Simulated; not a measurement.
# Timings for CH5AlBO: HF and r²SCAN

CH5AlBO (SMILES C[BH][Al+][OH]) has 9 atoms, and is taken here with a charge of +1 and with spin multiplicity 1. A run at the r²SCAN-D4/def2-SVP level (85 basis functions) finished in 0.70 s, on 2 threads of an Intel Xeon Platinum 8559C (Emerald Rapids). Every run below took under ten seconds.

Neighbour distances include: Al–O 1.61 Å, Al–B 2.07 Å, B–C 1.54 Å, O–H 0.96 Å. Single points, computed with an electronic-structure code. Each run used 2 threads of an Intel Xeon Platinum 8559C (Emerald Rapids).

| Method | Basis | Energy (hartree) | Wall time | Notes |
| --- | --- | --- | --- | --- |
| r²SCAN-D4 | def2-SVP (85 functions) | −383.07524 | 0.70 s | no search from other starts |
| HF | STO-3G (29 functions) | −377.40278 | 0.10 s |  |

No ratio is drawn from the two times, since the runs differ in settings.

The r²SCAN-D4/def2-SVP run was launched with `dft run input.yaml --threads 2 --pin off --max-ram 4350MiB --events-out events.jsonl --progress --plain --runs-dir runs`.

Times are wall-clock times, each measured once on a shared host, where other jobs can slow it. The program was a development build of December 2026, and later builds may differ in speed. Unless noted, its times include a search for a lower state from other starts. The results hold for the settings shown, and need not be converged.
